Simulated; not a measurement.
# W6S15: results and run times by method

W6S15 has 21 atoms, and is taken here as neutral and with spin multiplicity 3, which need not be its ground state. A run at the RPA@PBE/def2-SVP level (462 basis functions) finished in 14 s, on one NVIDIA H100 GPU and 2 threads of an AMD EPYC 7R13 (Zen 3), building on an earlier run. Every run below took under a minute.

Neighbour distances: W–W 2.88 to 3.19 Å, W–S 2.14 to 3.27 Å. Single points, computed with an electronic-structure code. Settings: unrestricted; no search from other starts; core potential; started from an earlier run. Each one ran with one NVIDIA H100 GPU and 2 threads of an AMD EPYC 7R13 (Zen 3).

| Method | Basis | Energy (hartree) | Correlation energy (hartree) | Wall time | Notes |
| --- | --- | --- | --- | --- | --- |
| BLYP-D4 | def2-TZVP (795 functions) | −6376.86619 | – | 10 s | density fitting |
| PBE-D4 | def2-TZVP (795 functions) | −6374.68196 | – | 10 s | density fitting |
| r²SCAN-D4 | def2-TZVP (795 functions) | −6376.66834 | – | 15 s | density fitting |
| PBE0-D4 | def2-TZVP (795 functions) | −6374.71153 | – | 16 s | density fitting |
| r²SCAN0-D4 | def2-TZVP (795 functions) | −6376.14601 | – | 28 s | density fitting |
| r²SCANh-D4 | def2-TZVP (795 functions) | −6376.45631 | – | 21 s | density fitting |
| MP2 | def2-SVP (462 functions) | −6364.34082 | −4.39889 | 29 s | 75 frozen orbitals |
| RPA@PBE | def2-SVP (462 functions) | −6365.76614 | −6.21175 | 14 s | 75 frozen orbitals |

No ratio to PBE-D4/def2-TZVP is drawn for the higher levels, because of different settings or a start from an earlier run. ⟨S²⟩ of the unrestricted determinant reaches 5.94, against 2.00 for a pure spin state.

The RPA@PBE/def2-SVP run was launched with `dft run in.yaml --threads 2 --pin off --events-out ev --progress --plain --max-ram 22528MiB --backend cuda --devices 0, --max-vram 18GiB`.

Each time is the wall time of a single run on a shared host, where other jobs can slow it. Other jobs may have used the GPU too. The times of the program are those of a development build of December 2026. Results belong to these settings; their convergence is not shown here.
